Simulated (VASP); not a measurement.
# What RPBE and r²SCAN cost for NiB2C2

The system is a crystal of composition NiB2C2. A run at the r²SCAN level (10 atoms, 7×7×11 k mesh) took 21 min in VASP, with 1 MPI rank on an AMD EPYC 7R13 (Zen 3).

Cell: 10 atoms, space group P4/mbm, edges of 4.839, 4.839 and 3.181 Å, angles of 90°, 7.45 Å³ per atom. Single points with forces and stress, run with VASP 6.6.1. Settings: no spin polarisation.
- RPBE (plane waves to 600 eV with PAW (B, C, Ni); 4×4×6 shifted mesh; also fields on a grid): 31 s with 1 MPI rank on an AMD EPYC 9R14 (Zen 4); no gap, pressure 65.9 GPa, largest force 0.961 eV/Å
- r²SCAN (plane waves to 660 eV with PAW (B, C, Ni); 7×7×11 mesh): 21 min with 1 MPI rank on an AMD EPYC 7R13 (Zen 3); no gap, pressure 58.4 GPa, largest force 0.976 eV/Å

No ratio is drawn from the two times, since the runs differ in hardware and settings. The forces show that the atoms are well away from equilibrium. The time of r²SCAN includes a first step with PBE, which took 6.8 min.

Each step of the r²SCAN run was launched with `mpirun -np 1 vasp_std > vasp.out`.

Times are wall-clock times, each measured once on a shared host, where other jobs can slow it. The results hold for the settings shown, and need not be converged.
